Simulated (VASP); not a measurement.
# What LDA and r²SCAN cost for CsNa3

The system is a crystal of composition CsNa3. A run at the r²SCAN-D3(BJ) level (4 atoms, 4×4×4 k mesh) took 3.5 min in VASP, with 1 MPI rank on an Intel Xeon Platinum 8488C (Sapphire Rapids).

Cell: 4 atoms, space group Fm-3m, edges of 6.691 Å, angles of 60°, 52.95 Å³ per atom. Single points, run with VASP 6.6.1. Settings: no spin polarisation.

| Method | Basis | k mesh | Gap (eV) | Pressure (GPa) | Wall time | Hardware |
| --- | --- | --- | --- | --- | --- | --- |
| LDA | PAW (Cs_sv, Na_pv), 500 eV | 4×4×4 | none | −0.6 | 28 s | 1 MPI rank, Intel Xeon (Emerald Rapids) |
| PBEsol | PAW (Cs_sv, Na_pv), 500 eV | 5×5×5 | none | −0.2 | 30 s | 1 MPI rank, Intel Xeon Platinum 8375C (Ice Lake) |
| r²SCAN-D3(BJ) | PAW (Cs_sv, Na_pv), 550 eV | 4×4×4 | none | 0.1 | 3.5 min | 1 MPI rank, Intel Xeon Platinum 8488C (Sapphire Rapids) |

No ratio to LDA is drawn for r²SCAN-D3(BJ), since the runs differ in hardware and settings. The time of r²SCAN-D3(BJ) includes a first step with PBE, which took 32 s.

Each step of the r²SCAN-D3(BJ) run was launched with `mpirun -np 1 vasp_std > vasp.out`.

Each time is the wall time of a single run on a host shared with other jobs, which makes it rough. Results belong to these settings; their convergence is not shown here.
